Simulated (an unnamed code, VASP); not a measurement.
# What PBE cost for Mg2Sb

The system is a crystal of composition Mg2Sb.

Cell: 6 atoms, space group Cm, edges of 6.272, 6.272 and 7.407 Å, angles of 99.8°, 99.8° and 30.6°, 24.36 Å³ per atom. Single points with forces and stress, run with the unnamed code. Settings: plane waves to 420 eV with PAW; an 8×8×4 k mesh; no spin polarisation.
- PBE: 5.7 s on 2 threads of an AMD EPYC 9R45 (Zen 5); no gap, pressure −0.3 GPa, largest force 0.129 eV/Å
- PBEsol: 35 s on 1 thread of an Intel Xeon at 2.3 GHz; no gap, pressure −1.7 GPa, largest force 0.137 eV/Å

No ratio is drawn from the two times, since the runs differ in hardware and settings.

Another cell: 12 atoms, space group Cm, edges of 12.412, 3.400 and 7.600 Å, angles of 90°, 100.2° and 90°, 26.31 Å³ per atom. Single point with forces, stress and bands on a path, run with VASP 6.6.1. Settings: plane waves to 500 eV with PAW (Mg, Sb); a 3×8×4 k mesh; no spin polarisation. r²SCAN result: no gap, pressure −4.2 GPa, largest force 0.360 eV/Å.

The r²SCAN run was launched with `mpirun -np 1 vasp_std > vasp.out`.

Each time is the wall time of a single run on a shared host, where other jobs can slow it. The times of the unnamed code are those of a development build of December 2026. The results hold for the settings shown, and need not be converged.
